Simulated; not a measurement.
# Timings for C5H5BN2: HF and r²SCAN

C5H5BN2 (SMILES N#CC1=CBC(N)=C1) has 13 atoms, and is taken here as neutral and with spin multiplicity 1. A run at the r²SCAN-D4/def2-SVP level (137 basis functions) needed 2.5 s, on 2 threads of an Arm Neoverse V2. Every run below took under ten seconds.

Neighbour distances include: C–N 1.15 to 1.35 Å, C–C 1.35 to 1.46 Å, B–C 1.53 to 1.62 Å, N–H 1.00 to 1.01 Å. Single points, run with an electronic-structure code. Each one ran with 2 threads of an Arm Neoverse V2.

| Method | Basis | Energy (hartree) | HOMO–LUMO gap (eV) | Wall time | Notes |
| --- | --- | --- | --- | --- | --- |
| r²SCAN-D4 | def2-SVP (137 functions) | −327.38884 | 0.95 | 2.5 s | no search from other starts |
| HF | STO-3G (45 functions) | −321.68317 | – | 0.22 s |  |

No ratio is drawn from the two times, since the runs differ in settings.

The r²SCAN-D4/def2-SVP run was launched with `dft run input.yaml --threads 2 --pin off --max-ram 5220MiB --events-out events.jsonl --progress --plain --runs-dir runs`.

Each time is the wall time of a single run on a host shared with other jobs, which makes it rough. The program was a development build of December 2026, and later builds may differ in speed. Unless noted, its times include a search for a lower state from other starts. Results belong to these settings; their convergence is not shown here.
